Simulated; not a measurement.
Timings for Si17BiN24H: PBEsol and HSE06

The system is a supercell of composition Si17BiN24H with a charge of +1 per cell. A run at the HSE06 level (43 atoms, 1×1×1 shifted k mesh) needed 83 s, on 7 threads of an Arm Neoverse V2. Every run below took under five minutes.

Starting cell: 43 atoms, edges of 7.625, 7.625 and 8.731 Å, angles of 90°, 90° and 120°, 10.22 Å³ per atom. Relaxation of the atoms, run with an electronic-structure code. Further output: populations. Settings: plane waves to 420 eV with PAW; a 1×1×1 shifted k mesh; spin-polarised; symmetry off. PBEsol took 30 s on 7 threads of an Arm Neoverse V2. Result: gap 1.91 eV, net moment 1.00 μB.

Cell: 43 atoms, edges of 7.625, 7.625 and 8.731 Å, angles of 90°, 90° and 120°, 10.22 Å³ per atom. Its atoms' positions may differ from those above. Single point with forces, populations and analysis of states, computed with an electronic-structure code. Settings: plane waves to 420 eV with PAW; a 1×1×1 shifted k mesh; spin-polarised; symmetry off. HSE06 took 83 s on 7 threads of an Arm Neoverse V2. Result: gap 3.63 eV, largest force 0.447 eV/Å, net moment 1.00 μB.

The HSE06 run was launched with:
    dft run in.yaml --threads 7 --pin off --max-ram 13300MiB --runs-dir r --events-out ev --progress --plain

Each time is the wall time of a single run on a shared host, where other jobs can slow it. The times of the program are those of a development build of December 2026. With spin, its times can include a search for a lower state. Gaps lie between the cell's highest filled and lowest empty level on the k mesh. The 1×1×1 mesh is coarse, and a denser one would cost more. The results hold for the settings shown, and need not be converged.
